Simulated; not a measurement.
# What LDA and CCSD(T) cost for C2H6NSi

C2H6NSi (SMILES C=C[N][SiH3]) has 10 atoms, and is taken here as neutral and with spin multiplicity 2. A run at the CCSD(T)/def2-TZVPP level (219 basis functions) needed 1.8 min, on 4 threads of an Intel Xeon Platinum 8488C (Sapphire Rapids). Every run below took under five minutes.

Neighbour distances include: Si–N 1.73 Å, C–N 1.30 Å, C–C 1.40 Å, Si–H 1.49 to 1.50 Å. Single points, computed with an electronic-structure code. Settings: unrestricted. Hardware for each run: 4 threads of an Intel Xeon Platinum 8488C (Sapphire Rapids).

| Method | Basis | Energy (hartree) | Correlation energy (hartree) | Dipole (D) | Wall time | Notes |
| --- | --- | --- | --- | --- | --- | --- |
| LDA | def2-TZVPP (219 functions) | −421.69421 | – | – | 1.2 s |  |
| BLYP-D4 | def2-TZVPP (219 functions) | −424.02783 | – | – | 2.1 s |  |
| B97M-V | def2-TZVPP (219 functions) | −423.98933 | – | – | 5.5 s |  |
| r²SCAN-D4 | def2-TZVPP (219 functions) | −423.96623 | – | 1.69 | 3.4 s | also forces |
| HF | 6-31G* (72 functions) | −422.55899 | – | 1.64 | 0.50 s | also forces |
| HSE06-D4 | def2-TZVPP (219 functions) | −423.77239 | – | – | 2.9 s |  |
| PBE0-D4 | def2-TZVPP (219 functions) | −423.78713 | – | – | 2.7 s |  |
| r²SCAN0-D4 | def2-TZVPP (219 functions) | −423.94708 | – | – | 3.8 s |  |
| B2PLYP | def2-TZVPP (219 functions) | −423.82933 | – | – | 3.6 s | 8 frozen orbitals |
| MP2 | def2-QZVPP (421 functions) | −423.30971 | −0.64963 | – | 15 s | 8 frozen orbitals |
| RPA@PBE | def2-TZVPP (219 functions) | −423.67383 | −1.08914 | – | 3.8 s | 8 frozen orbitals |
| CCSD(T) | def2-TZVPP (219 functions) | −423.33574 | −0.69108 | – | 1.8 min | 8 frozen orbitals |

No ratio to LDA/def2-TZVPP is drawn for the higher levels, because of different settings or searches for a lower state. ⟨S²⟩ of the unrestricted determinant reaches 0.94, against 0.75 for a pure spin state.

The CCSD(T)/def2-TZVPP run was launched with `dft run in.yaml --threads 4 --pin off --events-out ev --progress --plain --max-ram 10444MiB`.

Times are wall-clock times, each measured once on a host shared with other jobs, which makes it rough. The times of the program are those of a development build of December 2026. Unless noted, its times include a search for a lower state from other starts. Results belong to these settings; their convergence is not shown here.
